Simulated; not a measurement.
# Hf6SiO16 at 3 levels of theory: results, times and hardware

The system is a supercell of composition Hf6SiO16 with a charge of −4 per cell. A run at the HSE06 level (23 atoms, 1×1×1 shifted k mesh) finished in 21 s, on one NVIDIA H100 GPU and 2 threads of an AMD EPYC 7R13 (Zen 3). Every run below took under a minute.

Cell: 23 atoms, edges of 7.471, 6.784 and 7.336 Å, angles of 63.8°, 65.7° and 61.7°, 12.35 Å³ per atom. Single points with forces, run with an electronic-structure code. Settings: no spin polarisation. Each run used one NVIDIA H100 GPU and 2 threads of an AMD EPYC 7R13 (Zen 3).

| Method | Basis | k mesh | Gap (eV) | Largest force (eV/Å) | Wall time |
| --- | --- | --- | --- | --- | --- |
| PBE | PAW (an earlier set), 420 eV | 2×2×2 shifted | 3.91 | 0.325 | 1.9 s |
| r²SCAN | PAW (an earlier set), 500 eV | 1×1×1 shifted | 4.60 | 0.478 | 2.7 s |
| HSE06 | PAW (an earlier set), 420 eV | 1×1×1 shifted | 5.71 | 0.649 | 21 s |

No ratio to PBE is drawn for r²SCAN or HSE06, since the runs differ in settings.

Each time is the wall time of a single run on a shared host, where other jobs can slow it. Other jobs may have used the GPU too. The program was a development build of December 2026, and later builds may differ in speed. Gaps lie between the cell's highest filled and lowest empty level on the k mesh. The 1×1×1 mesh is coarse, and a denser one would cost more. The results hold for the settings shown, and need not be converged.
